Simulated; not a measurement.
Sn3Ge at 3 levels of theory: results, times and hardware

Sn3Ge has 4 atoms, and is taken here with a charge of −1 and with spin multiplicity 2. A run at the PBE0-D4/def2-TZVPD level (222 basis functions) needed 6.5 s, on 4 threads of an AMD EPYC 9R45 (Zen 5). Every run below took under ten seconds.

Neighbour distances: Sn–Sn 2.89 Å, Sn–Ge 2.59 to 2.81 Å. Single points, run with an electronic-structure code. Settings: def2-TZVPD (222 functions); unrestricted; no search from other starts; core potential. Each one ran with 4 threads of an AMD EPYC 9R45 (Zen 5).

Method     Energy (hartree)  Wall time  Notes
PBE-D4     −2719.78753       2.7 s      started from an earlier run
r²SCAN-D4  −2720.32169       6.0 s      started from an earlier run
PBE0-D4    −2719.84984       6.5 s

No ratio to PBE-D4 is drawn for r²SCAN-D4 or PBE0-D4, because of different settings or a start from an earlier run. The highest filled level lies above zero in at least one run, where the extra charge is then held only by the finite basis.

The PBE0-D4 run was launched with:
    dft run in.yaml --threads 4 --pin off --events-out ev --progress --plain --max-ram 4787MiB

Times are wall-clock times, each measured once on a host shared with other jobs, which makes it rough. The times of the program are those of a development build of December 2026. Results belong to these settings; their convergence is not shown here.
